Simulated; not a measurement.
What PBE and r²SCAN cost for IrRh4

The system is a crystal of composition IrRh4. A run at the r²SCAN level (10 atoms, 18×18×2 k mesh) took 53 s, on 4 threads of an Intel Xeon 6975P-C (Granite Rapids). Every run below took under a minute.

Cell: 10 atoms, space group P6_3/mmc, edges of 2.731, 2.731 and 21.973 Å, angles of 90°, 90° and 120°, 14.19 Å³ per atom. Single points with forces and stress, run with an electronic-structure code. Settings: no spin polarisation.

Method  Basis        k mesh   Gap (eV)  Pressure (GPa)  Largest force (eV/Å)  Wall time  Hardware                                         Notes
LDA     PAW, 420 eV  18×18×2  none      −16.4           0.030                 54 s       4 threads, Intel Xeon Platinum 8375C (Ice Lake)  also bands on a path, DOS, Bader charges, populations and fields on a grid
PBE     PAW, 420 eV  12×12×1  none      0.4             0.008                 3.0 s      4 threads, Intel Xeon Platinum 8375C (Ice Lake)
r²SCAN  PAW, 500 eV  18×18×2  none      −6.5            0.031                 53 s       4 threads, Intel Xeon 6975P-C (Granite Rapids)   also bands on a path, DOS, Bader charges, populations and fields on a grid

No ratio to PBE is drawn for r²SCAN, since the runs differ in hardware and settings.

The r²SCAN run was launched with:
    dft run input.yaml --threads 4 --pin off --max-ram 8192MiB --backend cpu --events-out ev --progress --plain --runs-dir out

Each time is the wall time of a single run on a host shared with other jobs, which makes it rough. The program was a development build of December 2026, and later builds may differ in speed. Results belong to these settings; their convergence is not shown here.
